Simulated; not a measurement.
CH3FSiZn at 2 levels of theory: results, times and hardware

CH3FSiZn (SMILES F[Si+]1[CH2][ZnH-]1) has 7 atoms, and is taken here as neutral and with spin multiplicity 1. A run at the r²SCAN-D4/def2-SVP level (92 basis functions) needed 0.62 s, on 2 threads of an AMD EPYC 9B45 (Zen 5). Every run below took under ten seconds.

Neighbour distances include: Zn–Si 2.51 Å, Zn–C 2.03 Å, Si–F 1.65 Å, Si–C 1.86 Å. Single points, run with an electronic-structure code. Hardware for each run: 2 threads of an AMD EPYC 9B45 (Zen 5).

Method     Basis                    Energy (hartree)  Wall time  Notes
r²SCAN-D4  def2-SVP (92 functions)  −2208.06222       0.62 s     no search from other starts
HF         STO-3G (40 functions)    −2179.94144       0.78 s

No ratio is drawn from the two times, since the runs differ in settings.

The r²SCAN-D4/def2-SVP run was launched with:
    dft run input.yaml --threads 2 --pin off --max-ram 4350MiB --events-out events.jsonl --progress --plain --runs-dir runs

Times are wall-clock times, each measured once on a shared host, where other jobs can slow it. The program was a development build of December 2026, and later builds may differ in speed. Unless noted, its times include a search for a lower state from other starts. The results hold for the settings shown, and need not be converged.
